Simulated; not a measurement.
# C5H8O2: results and run times by method

C5H8O2 has 15 atoms, and is taken here with a charge of +1 and with spin multiplicity 2. A run at the CCSD(T)/def2-TZVPP level (329 basis functions) needed 2.0 min, on one NVIDIA H100 GPU and 2 threads of an AMD EPYC 7R13 (Zen 3). Every run below took under five minutes.

Neighbour distances: C–O 1.20 to 1.42 Å, C–C 1.33 to 1.48 Å, C–H 1.08 to 1.09 Å. Single points, computed with an electronic-structure code. Settings: unrestricted. Hardware for each run: one NVIDIA H100 GPU and 2 threads of an AMD EPYC 7R13 (Zen 3).

| Method | Basis | Energy (hartree) | Correlation energy (hartree) | Wall time | Notes |
| --- | --- | --- | --- | --- | --- |
| PBE-D4 | def2-TZVPP (329 functions) | −345.17206 | – | 21 s |  |
| r²SCAN-D4 | def2-TZVPP (329 functions) | −345.38810 | – | 24 s |  |
| B3LYP-D4 | def2-TZVPP (329 functions) | −345.59317 | – | 28 s |  |
| PBE0-D4 | def2-TZVPP (329 functions) | −345.17701 | – | 15 s |  |
| ωB97M-V | def2-TZVPP (329 functions) | −345.42682 | – | 24 s |  |
| B2PLYP | def2-TZVPP (329 functions) | −345.28806 | – | 27 s | 7 frozen orbitals |
| MP2 | def2-QZVPP (639 functions) | −344.86012 | −1.30333 | 32 s | 7 frozen orbitals |
| CCSD(T) | def2-TZVPP (329 functions) | −344.86790 | −1.32680 | 2.0 min | 7 frozen orbitals |

No ratio to PBE-D4/def2-TZVPP is drawn for the higher levels, because of different settings or searches for a lower state.

The CCSD(T)/def2-TZVPP run was launched with `dft run in.yaml --threads 2 --pin off --events-out ev --progress --plain --max-ram 32768MiB --backend cuda --devices 0, --max-vram 18GiB`.

Times are wall-clock times, each measured once on a shared host, where other jobs can slow it. Other jobs may have used the GPU too. The times of the program are those of a development build of December 2026. Unless noted, its times include a search for a lower state from other starts. Results belong to these settings; their convergence is not shown here.
